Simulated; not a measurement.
# C5H6Br2 at 2 levels of theory: results, times and hardware

C5H6Br2 (SMILES BrC1=C(Br)CCC1) has 13 atoms, and is taken here as neutral and with spin multiplicity 3, which need not be its ground state. A run at the PBE0/def2-SVPD level (230 basis functions) needed 19 s, on 4 threads of an Arm Neoverse V1. Every run below took under a minute.

Neighbour distances: C–Br 1.86 Å, C–C 1.34 to 1.54 Å, C–H 1.10 to 1.11 Å. Single point, computed with an electronic-structure code. Settings: def2-SVPD (230 functions); unrestricted. PBE0 took 19 s on 4 threads of an Arm Neoverse V1. Result: energy −5340.73022 hartree.

Another geometry was used too. Neighbour distances: C–Br 1.88 Å, C–C 1.33 to 1.54 Å, C–H 1.09 Å. Single point, computed with an electronic-structure code. Settings: def2-SVP (164 functions); unrestricted; no search from other starts. r²SCAN-D4 took 6.6 s on 4 threads of an Arm Neoverse V1. Result: energy −5341.40549 hartree.

The PBE0/def2-SVPD run was launched with `dft run input.yaml --threads 4 --pin off --max-ram 7830MiB --events-out events.jsonl --progress --plain --runs-dir runs`.

Each time is the wall time of a single run on a shared host, where other jobs can slow it. The program was a development build of December 2026, and later builds may differ in speed. Unless noted, its times include a search for a lower state from other starts. Results belong to these settings; their convergence is not shown here.
